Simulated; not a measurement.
# How long does B2PLYP take for C6H3F4?

C6H3F4 (SMILES FC1=C(F)C(F)[C+](F)C=C1) has 13 atoms, and is taken here with a charge of +1 and with spin multiplicity 1. A run at the B2PLYP/def2-TZVPP level needed 40 s, on 4 threads of an Intel Xeon at 2.5 GHz (Skylake/Cascade Lake). Every run below took under a minute.

Neighbour distances: C–F 1.28 to 1.34 Å, C–C 1.36 to 1.49 Å, C–H 1.08 to 1.12 Å. Single points, computed with an electronic-structure code. Settings: def2-TZVPP. Hardware for each run: 4 threads of an Intel Xeon at 2.5 GHz (Skylake/Cascade Lake).

| Method | Energy (hartree) | Wall time | Notes |
| --- | --- | --- | --- |
| LDA | −625.10475 | 6.3 s |  |
| PBE-D4 | −629.06933 | 9.2 s |  |
| r²SCAN-D4 | −629.42484 | 16 s |  |
| B3LYP-D4 | −629.72485 | 15 s |  |
| PBE0-D4 | −629.06995 | 15 s |  |
| ωB97M-V | −629.53591 | 33 s |  |
| B2PLYP | −629.29604 | 40 s | 10 frozen orbitals |

With matching settings and hardware, r²SCAN-D4 took about 1.8 times as long as PBE-D4, ωB97M-V about 3.6 times and B2PLYP about 4.4 times.

The B2PLYP run was launched with `dft run input.yaml --threads 4 --pin off --max-ram 10240MiB --backend cpu --events-out ev --progress --plain --runs-dir out`.

Times are wall-clock times, each measured once on a shared host, where other jobs can slow it. The program was a development build of December 2026, and later builds may differ in speed. Unless noted, its times include a search for a lower state from other starts. The results hold for the settings shown, and need not be converged.
